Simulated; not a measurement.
What PBE and RPA@PBE cost for C3H7Te

C3H7Te has 11 atoms, and is taken here as neutral and with spin multiplicity 2. A run at the RPA@PBE/def2-SVP level (103 basis functions) finished in 3.9 s, on 8 threads of an Arm Neoverse V2.

Neighbour distances: C–Te 2.21 Å, C–C 1.52 Å, C–H 1.10 to 1.11 Å. Single points, run with an electronic-structure code. Settings: def2-SVP (103 functions); unrestricted; core potential. Each one ran with 8 threads of an Arm Neoverse V2.

Method     Energy (hartree)  Correlation energy (hartree)  Wall time  Notes
PBE        −386.25634        –                             2.7 s
SVWN5      −384.91740        –                             1.4 s
r²SCAN     −386.46441        –                             6.3 s
HF         −384.57816        –                             1.7 s
B3LYP      −386.52966        –                             3.3 s
CAM-B3LYP  −386.35672        –                             3.3 s
PBE0-D4    −386.31043        –                             3.6 s
B2PLYP     −386.01013        –                             4.2 s      7 frozen orbitals
MP2        −385.11534        −0.53717                      1.6 s      7 frozen orbitals
RPA@PBE    −385.45908        −0.91217                      3.9 s      7 frozen orbitals

No ratio to PBE is drawn for the higher levels, because of searches for a lower state.

The RPA@PBE run was launched with:
    dft run job.yaml --threads 8 --pin off --max-ram 17400MiB --events-out events.jsonl --progress --plain --runs-dir runs

Times are wall-clock times, each measured once on a shared host, where other jobs can slow it. The program was a development build of December 2026, and later builds may differ in speed. Unless noted, its times include a search for a lower state from other starts. The results hold for the settings shown, and need not be converged.
